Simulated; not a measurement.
Timings for C12H16HfO2: LDA, CCSD(T) and more

C12H16HfO2 (SMILES C[C]12[CH]3[CH]4[CH]5[CH]1[Hf]45321678([OH])([OH])[CH]2[CH]1[CH]6[C]7(C)[CH]28) has 31 atoms, and is taken here as neutral and with spin multiplicity 1. A run at the CCSD(T)/def2-TZVPP level (714 basis functions) finished in 8.9 min, on one NVIDIA H100 GPU and 11 threads of an AMD EPYC 7R13 (Zen 3). Every run below took under ten minutes.

Neighbour distances include: Hf–O 2.00 Å, Hf–C 2.52 to 2.58 Å, C–C 1.41 to 1.49 Å, O–H 0.96 Å. Single points, run with an electronic-structure code. Settings: core potential. Hardware for each run: one NVIDIA H100 GPU and 11 threads of an AMD EPYC 7R13 (Zen 3).

Method        Basis                        Energy (hartree)  Correlation energy (hartree)  HOMO–LUMO gap (eV)  Dipole (D)  Wall time  Notes
LDA           def2-TZVPP (714 functions)   −660.32412        –                             4.31                –           3.7 s
BLYP-D4       def2-TZVPP (714 functions)   −665.58363        –                             4.35                –           3.0 s
B97M-V        def2-TZVPP (714 functions)   −665.81658        –                             4.79                –           4.8 s
r²SCAN-D4     def2-TZVPP (714 functions)   −665.50572        –                             4.74                0.34        4.5 s      also forces
CAM-B3LYP-D4  def2-TZVPP (714 functions)   −665.47202        –                             8.43                –           3.4 s
HSE06-D4      def2-TZVPP (714 functions)   −665.07059        –                             5.49                –           3.3 s
PBE0-D4       def2-TZVPP (714 functions)   −665.10831        –                             6.25                –           2.8 s
PBE-QIDH      def2-TZVPP (714 functions)   −664.92744        –                             –                   –           4.9 s      14 frozen orbitals
MP2           def2-QZVPP (1359 functions)  −664.39957        −3.03453                      –                   –           12 s       14 frozen orbitals
RPA@PBE       def2-TZVPP (714 functions)   −665.56288        −4.37798                      –                   –           7.5 s      14 frozen orbitals
CCSD(T)       def2-TZVPP (714 functions)   −664.33374        −2.99534                      –                   –           8.9 min    14 frozen orbitals

No ratio to LDA/def2-TZVPP is drawn for the higher levels, because of different settings or a GPU on a shared host.

The CCSD(T)/def2-TZVPP run was launched with:
    dft run in.yaml --threads 11 --pin off --events-out ev --progress --plain --max-ram 174080MiB --backend cuda --devices 0, --max-vram 75GiB

Times are wall-clock times, each measured once on a host shared with other jobs, which makes it rough. The program was a development build of December 2026, and later builds may differ in speed. Unless noted, its times include a search for a lower state from other starts. The results hold for the settings shown, and need not be converged.
